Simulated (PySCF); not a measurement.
# How long does B3LYP take for C12H10F3NO?

C12H10F3NO (SMILES CN(C)c1ccc(C#CC(=O)C(F)(F)F)cc1) has 27 atoms, and is taken here as neutral and with spin multiplicity 1. An NMR calculation at the B3LYP/pcSseg-1 level (339 basis functions) finished in 3.1 min in PySCF, on 1 thread of an Intel Xeon at 2.3 GHz. Every run below took under five minutes.

Neighbour distances include: C–F 1.33 to 1.35 Å, C–O 1.21 Å, C–N 1.36 to 1.44 Å, C–C 1.22 to 1.56 Å. NMR calculations, run with PySCF 2.14.0 (with in-house routines). Settings: pcSseg-1 (339 functions); density fitting. Each one ran with 1 thread of an Intel Xeon at 2.3 GHz.
- PBE: 3.8 min; mean C shielding 68.5 ppm, mean H shielding 26.79 ppm, HOMO–LUMO gap 2.36 eV
- B3LYP: 3.1 min; mean C shielding 66.4 ppm, mean H shielding 27.00 ppm, HOMO–LUMO gap 3.59 eV
- PBE0 (also fields on a grid): 3.6 min; mean C shielding 72.1 ppm, mean H shielding 26.83 ppm, HOMO–LUMO gap 3.91 eV

On like hardware and at like settings, B3LYP took about 0.82 times as long as PBE. A ratio under one can come from fewer iterations or a quieter host. No ratio to PBE is drawn for PBE0, since the runs differ in settings.

Each time is the wall time of a single run on a shared host, where other jobs can slow it. The results hold for the settings shown, and need not be converged.
